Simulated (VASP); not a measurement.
AcBi at 2 levels of theory: results, times and hardware

The system is a crystal of composition AcBi. A run at the r²SCAN level (2 atoms, 8×8×8 k mesh) needed 12 min in VASP, with 1 MPI rank on an Intel Xeon.

Cell: 2 atoms, space group Fm-3m, edges of 4.884 Å, angles of 59.9°, 41.14 Å³ per atom. Single points with forces and stress, run with VASP 6.6.1. Settings: no spin polarisation.

Method  Basis                   k mesh  Gap (eV)  Pressure (GPa)  Wall time  Hardware                      Notes
PBE     PAW (Ac, Bi_d), 500 eV  6×6×6   none      −0.1            37 s       1 MPI rank, AMD EPYC (Zen 5)
r²SCAN  PAW (Ac, Bi_d), 800 eV  8×8×8   –         −0.1            12 min     1 MPI rank, Intel Xeon        also fields on a grid

No cost ratio is given, since the runs differ in hardware and settings. The time of r²SCAN includes a first step with PBE, which took 2.4 min.

Each step of the r²SCAN run was launched with:
    mpirun -np 1 vasp_std > vasp.out

Each time is the wall time of a single run on a shared host, where other jobs can slow it. The results hold for the settings shown, and need not be converged.
